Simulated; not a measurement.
# C5H4N2O2 at 3 levels of theory: results, times and hardware

C5H4N2O2 (SMILES COc1ocnc1C#N) has 13 atoms, and is taken here as neutral and with spin multiplicity 1. A run at the CCSD(T)/def2-SVP level (146 basis functions) needed 3.4 min, on 2 threads of an AMD EPYC (Zen 3). Every run below took under five minutes.

Neighbour distances: C–O 1.31 to 1.42 Å, C–N 1.16 to 1.39 Å, C–C 1.38 to 1.42 Å, C–H 1.09 to 1.10 Å. Single points, run with an electronic-structure code. Hardware for each run: 2 threads of an AMD EPYC (Zen 3).

| Method | Basis | Energy (hartree) | Correlation energy (hartree) | Wall time | Notes |
| --- | --- | --- | --- | --- | --- |
| MP2 | def2-TZVPP (335 functions) | −452.04262 | −1.62223 | 53 s | 9 frozen orbitals |
| CCSD(T) | def2-SVP (146 functions) | −451.29707 | −1.40136 | 3.4 min | 9 frozen orbitals |

No ratio is drawn from the two times, since the runs differ in settings.

Another geometry was used too. Neighbour distances: C–O 1.32 to 1.42 Å, C–N 1.15 to 1.38 Å, C–C 1.38 to 1.40 Å, C–H 1.07 to 1.09 Å. Single point, computed with an electronic-structure code. Settings: def2-SVP (146 functions); no search from other starts. r²SCAN-D4 took 11 s on 2 threads of an AMD EPYC (Zen 3). Result: energy −452.25513 hartree, HOMO–LUMO gap 4.69 eV.

The CCSD(T)/def2-SVP run was launched with `dft run input.yaml --threads 2 --pin off --max-ram 5220MiB --events-out events.jsonl --progress --plain --runs-dir runs`.

Each time is the wall time of a single run on a host shared with other jobs, which makes it rough. The times of the program are those of a development build of December 2026. Unless noted, its times include a search for a lower state from other starts. The results hold for the settings shown, and need not be converged.
